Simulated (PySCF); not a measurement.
# Timings for NoPH3: revPBE and CAM-B3LYP

NoPH3 has 5 atoms, and is taken here with a charge of +2 and with spin multiplicity 1. A run at the CAM-B3LYP level (120 basis functions) took 7.7 s in PySCF, on 2 threads of an Intel Xeon 6975P-C (Granite Rapids), building on an earlier run. Every run below took under ten seconds.

Neighbour distances: No–P 2.93 Å, P–H 1.42 Å. Single points with forces, computed with PySCF 2.14.0. Settings: No Stuttgart RSC 1997 with ECP60, P def2-SVP, H def2-SVP (120 functions); density fitting; started from an earlier run. Hardware for each run: 2 threads of an Intel Xeon 6975P-C (Granite Rapids).
- revPBE: 7.2 s; energy −1291.28201 hartree, HOMO–LUMO gap 3.36 eV
- CAM-B3LYP: 7.7 s; energy −1290.84230 hartree, HOMO–LUMO gap 7.64 eV

No cost ratio is given, because of a start from an earlier run.

The CAM-B3LYP run was launched with `OMP_NUM_THREADS=2 python run.py`.

Each time is the wall time of a single run on a host shared with other jobs, which makes it rough. Results belong to these settings; their convergence is not shown here.
